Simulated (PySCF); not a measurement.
C4H8BCl2 at 2 levels of theory: results, times and hardware

C4H8BCl2 (SMILES C[C+](C)CB(Cl)Cl) has 15 atoms, and is taken here with a charge of +1 and with spin multiplicity 1. An NMR calculation at the PBE0/pcSseg-1 level (173 basis functions) took 21 s in PySCF, on 1 thread of an Arm Neoverse V1. Every run below took under a minute.

Neighbour distances: B–Cl 1.68 to 1.70 Å, C–C 1.44 to 1.46 Å, B–C 1.68 Å, C–H 1.09 to 1.10 Å. NMR calculations, run with PySCF 2.14.0 (with in-house routines). Settings: pcSseg-1 (173 functions); density fitting.

Method  Mean C shielding (ppm)  Mean H shielding (ppm)  HOMO–LUMO gap (eV)  Wall time  Hardware                   Notes
OLYP    67.8                    27.53                   3.20                25 s       1 thread, Arm Neoverse V2
PBE0    63.8                    27.46                   5.36                21 s       1 thread, Arm Neoverse V1  also field gradients

No cost ratio is given, since the runs differ in hardware and settings.

Times are wall-clock times, each measured once on a host shared with other jobs, which makes it rough. Results belong to these settings; their convergence is not shown here.
